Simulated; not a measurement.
# Timings for C10H24Cu2N6: PBE, PBE-QIDH and more

C10H24Cu2N6 has 42 atoms, and is taken here with a charge of −1 and with spin multiplicity 2. A run at the PBE-QIDH/def2-TZVP level (730 basis functions) needed 15 s, on one NVIDIA H100 GPU and 2 threads of an AMD EPYC 7R13 (Zen 3), building on an earlier run.

Neighbour distances: Cu–Cu 2.39 Å, Cu–N 1.88 Å, C–N 1.34 to 1.45 Å, C–H 1.10 to 1.11 Å. Single points, run with an electronic-structure code. Settings: def2-TZVP (730 functions); unrestricted; no search from other starts; density fitting. Hardware for each run: one NVIDIA H100 GPU and 2 threads of an AMD EPYC 7R13 (Zen 3).

| Method | Energy (hartree) | Wall time | Notes |
| --- | --- | --- | --- |
| PBE-D4 | −4004.04054 | 9.5 s | started from an earlier run |
| PBE0-D4 | −4004.06814 | 18 s |  |
| PBE-QIDH | −4003.32527 | 15 s | 34 frozen orbitals; started from an earlier run |

No ratio to PBE-D4 is drawn for PBE0-D4 or PBE-QIDH, because of different settings or a start from an earlier run. The highest filled level lies above zero in at least one run, where the extra charge is then held only by the finite basis.

The starting geometry is the same as above. Geometry optimisation, run with an electronic-structure code. Settings: def2-SVP (406 functions); unrestricted; no search from other starts; density fitting. r²SCAN-D4 took 75 s on one NVIDIA H100 GPU and 2 threads of an AMD EPYC 7R13 (Zen 3). Result: energy −4003.68899 hartree.

The highest filled level lies above zero in at least one run, where the extra charge is then held only by the finite basis.

The PBE-QIDH/def2-TZVP run was launched with `dft run in.yaml --threads 2 --pin off --events-out ev --progress --plain --max-ram 31744MiB --backend cuda --devices 0, --max-vram 18GiB`.

Times are wall-clock times, each measured once on a shared host, where other jobs can slow it. Other jobs may have used the GPU too. The times of the program are those of a development build of December 2026. The results hold for the settings shown, and need not be converged.
